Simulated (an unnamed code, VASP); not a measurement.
# How long does PBE0 take for CuSn16Se16?

The system is a supercell of composition CuSn16Se16 with a charge of +1 per cell. A run at the PBE0 level (33 atoms, 1×1×1 k mesh) finished in 9.3 min in VASP, on one NVIDIA H100 GPU and 4 MPI ranks on an AMD EPYC 7R13 (Zen 3).

Cell: 33 atoms, edges of 11.812, 8.416 and 9.117 Å, angles of 90°, 27.46 Å³ per atom. Single points with forces and stress, computed with VASP 6.6.1. Settings: plane waves to 520 eV with PAW (Cu, Se, Sn_d); a 1×1×1 k mesh; no spin polarisation.

| Method | Largest force (eV/Å) | Wall time | Hardware | Notes |
| --- | --- | --- | --- | --- |
| PBE | 0.038 | 4.0 min | 1 MPI rank, AMD EPYC (Zen 5) |  |
| PBE0 | 0.369 | 9.3 min | 1 × NVIDIA H100 + 4 MPI ranks, AMD EPYC 7R13 (Zen 3) | PRECFOCK = Fast |

No ratio is drawn from the two times, since the runs differ in hardware and settings. The time of PBE0 includes a first step with PBE, which took 2.7 min.

Cell: 33 atoms, edges of 11.812, 8.416 and 9.117 Å, angles of 90°, 27.46 Å³ per atom. Its atoms' positions may differ from those above. Single points with forces, run with the unnamed code. Settings: no spin polarisation. Each run used one NVIDIA H100 GPU and 2 threads of an AMD EPYC 7R13 (Zen 3).

| Method | Basis | k mesh | Gap (eV) | Largest force (eV/Å) |
| --- | --- | --- | --- | --- |
| PBE | PAW (an earlier set), 420 eV | 2×2×2 shifted | 1.00 | 0.367 |
| r²SCAN | PAW (an earlier set), 500 eV | 1×1×1 shifted | 1.77 | 0.251 |

Each step of the PBE0 run was launched with `mpirun -np 4 vasp_gam > vasp.out`.

Times are wall-clock times, each measured once on a host shared with other jobs, which makes it rough. Other jobs may have used the GPU too. Gaps lie between the cell's highest filled and lowest empty level on the k mesh. The 1×1×1 mesh is coarse, and a denser one would cost more. The results hold for the settings shown, and need not be converged.
